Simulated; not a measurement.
# C2H7BN2: results and run times by method

C2H7BN2 (SMILES C#N.CBN) has 12 atoms, and is taken here as neutral and with spin multiplicity 1. A run at the r²SCAN-D4/def2-SVP level (105 basis functions) finished in 1.8 s, on 2 threads of an Intel Xeon at 2.7 GHz. Every run below took under ten seconds.

Neighbour distances include: C–N 1.14 Å, B–N 1.38 Å, B–C 1.59 Å, N–H 1.01 Å. No bond of normal length joins CHN and CH6BN, which come within 2.73 Å. Single points, run with an electronic-structure code. Each one ran with 2 threads of an Intel Xeon at 2.7 GHz.
- r²SCAN-D4 (def2-SVP, 105 functions; no search from other starts): 1.8 s; energy −214.49223 hartree
- HF (STO-3G, 32 functions): 0.20 s; energy −210.73462 hartree

No cost ratio is given, since the runs differ in settings.

The r²SCAN-D4/def2-SVP run was launched with `dft run input.yaml --threads 2 --pin off --max-ram 4350MiB --events-out events.jsonl --progress --plain --runs-dir runs`.

Each time is the wall time of a single run on a shared host, where other jobs can slow it. The times of the program are those of a development build of December 2026. Unless noted, its times include a search for a lower state from other starts. The results hold for the settings shown, and need not be converged.
